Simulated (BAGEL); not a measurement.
# CH5AlClS at 3 levels of theory: results, times and hardware

CH5AlClS (SMILES C[S][AlH2-][Cl]) has 9 atoms, and is taken here with a charge of −1 and with spin multiplicity 1. A run at the B3LYP/cc-pVDZ level (93 basis functions) finished in 17 s in BAGEL, on 1 thread of an Intel Xeon Platinum 8259CL (Cascade Lake).

Neighbour distances include: Al–Cl 2.09 Å, Al–S 2.29 Å, C–S 1.82 Å, Al–H 1.57 to 1.59 Å. Single points, run with BAGEL 1.2.2. Settings: cc-pVDZ (93 functions); density fitting with qzvpp-jkfit. Each one ran with 1 thread of an Intel Xeon Platinum 8259CL (Cascade Lake).
- HF: 3.0 s; energy −1139.87516 hartree, HOMO–LUMO gap 12.82 eV
- B3LYP: 17 s; energy −1142.14614 hartree, HOMO–LUMO gap 6.56 eV
- PBE0: 17 s; energy −1141.63736 hartree, HOMO–LUMO gap 7.09 eV

No ratio to HF is drawn for B3LYP or PBE0, because of a very short run.

The B3LYP run was launched with `BAGEL_NUM_THREADS=1 BAGEL job.json > job.out`.

Each time is the wall time of a single run on a shared host, where other jobs can slow it. Results belong to these settings; their convergence is not shown here.
